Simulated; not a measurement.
Timings for C2H4AuNO: PBE, B2PLYP and more

C2H4AuNO has 9 atoms, and is taken here with a charge of +1 and with spin multiplicity 2. A run at the B2PLYP/def2-TZVP level (188 basis functions) took 14 s, on 2 threads of an Arm Neoverse V1, building on an earlier run. Every run below took under a minute.

Neighbour distances include: Au–O 1.94 Å, Au–N 1.96 Å, C–N 1.15 Å, C–C 1.45 Å. Single points, run with an electronic-structure code. Settings: def2-TZVP (188 functions); unrestricted; no search from other starts; core potential; started from an earlier run. Hardware for each run: 2 threads of an Arm Neoverse V1.

Method     Energy (hartree)  Wall time  Notes
LDA        −342.21593        3.1 s
PBE-D4     −343.92612        5.5 s
r²SCAN-D4  −344.06794        12 s
B3LYP-D4   −344.17745        9.0 s
BHLYP-D4   −343.86284        19 s
PBE0-D4    −343.87399        8.0 s
B2PLYP     −343.75823        14 s       4 frozen orbitals

No ratio to PBE-D4 is drawn for the higher levels, because of a start from an earlier run.

The B2PLYP run was launched with:
    dft run in.yaml --threads 2 --pin off --events-out ev --progress --plain --max-ram 4352MiB

Each time is the wall time of a single run on a host shared with other jobs, which makes it rough. The times of the program are those of a development build of December 2026. Results belong to these settings; their convergence is not shown here.
